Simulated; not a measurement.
# What HF and r²SCAN cost for CH2KN

CH2KN has 5 atoms, and is taken here as neutral and with spin multiplicity 1. A run at the r²SCAN-D4/def2-SVP level (62 basis functions) took 3.3 s, on 1 thread of an Intel Xeon at 2.5 GHz (Skylake/Cascade Lake). Every run below took under ten seconds.

Neighbour distances: K–C 3.45 Å, C–N 1.14 Å, K–H 1.79 Å, C–H 1.06 Å. Single points, run with an electronic-structure code. Hardware for each run: 1 thread of an Intel Xeon at 2.5 GHz (Skylake/Cascade Lake).

| Method | Basis | Energy (hartree) | Wall time | Notes |
| --- | --- | --- | --- | --- |
| r²SCAN-D4 | def2-SVP (62 functions) | −693.63604 | 3.3 s | no search from other starts |
| HF | STO-3G (25 functions) | −685.23432 | 0.63 s |  |

No ratio is drawn from the two times, since the runs differ in settings.

The r²SCAN-D4/def2-SVP run was launched with `dft run input.yaml --threads 1 --pin off --max-ram 2610MiB --events-out events.jsonl --progress --plain --runs-dir runs`.

Each time is the wall time of a single run on a host shared with other jobs, which makes it rough. The times of the program are those of a development build of December 2026. Unless noted, its times include a search for a lower state from other starts. Results belong to these settings; their convergence is not shown here.
